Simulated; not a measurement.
# Timings for C2H6F2Zr: PBE0 and PBE0-DH

C2H6F2Zr has 11 atoms, and is taken here with a charge of +1 and with spin multiplicity 2. A run at the PBE0-DH/def2-SVP level (117 basis functions) needed 4.2 s, on 4 threads of an Arm Neoverse V2. Every run below took under a minute.

Neighbour distances: Zr–F 1.91 Å, Zr–C 2.21 Å, C–H 1.10 to 1.11 Å. Single point, computed with an electronic-structure code. Settings: def2-TZVPD (248 functions); unrestricted; core potential. PBE0 took 20 s on 2 threads of an Arm Neoverse V1. Result: energy −326.18492 hartree.

Another geometry was used too. Neighbour distances: Zr–F 1.80 to 1.92 Å, Zr–C 2.10 to 2.11 Å, C–H 0.94 to 1.21 Å. The geometry need not be a minimum. Single point, computed with an electronic-structure code. Settings: def2-SVP (117 functions); unrestricted; core potential. PBE0-DH (4 frozen orbitals) took 4.2 s on 4 threads of an Arm Neoverse V2. Result: energy −325.69820 hartree.

The PBE0-DH/def2-SVP run was launched with `dft run in.yaml --threads 4 --pin off --events-out ev --progress --plain --max-ram 10444MiB`.

Each time is the wall time of a single run on a host shared with other jobs, which makes it rough. The times of the program are those of a development build of December 2026. Unless noted, its times include a search for a lower state from other starts. The results hold for the settings shown, and need not be converged.
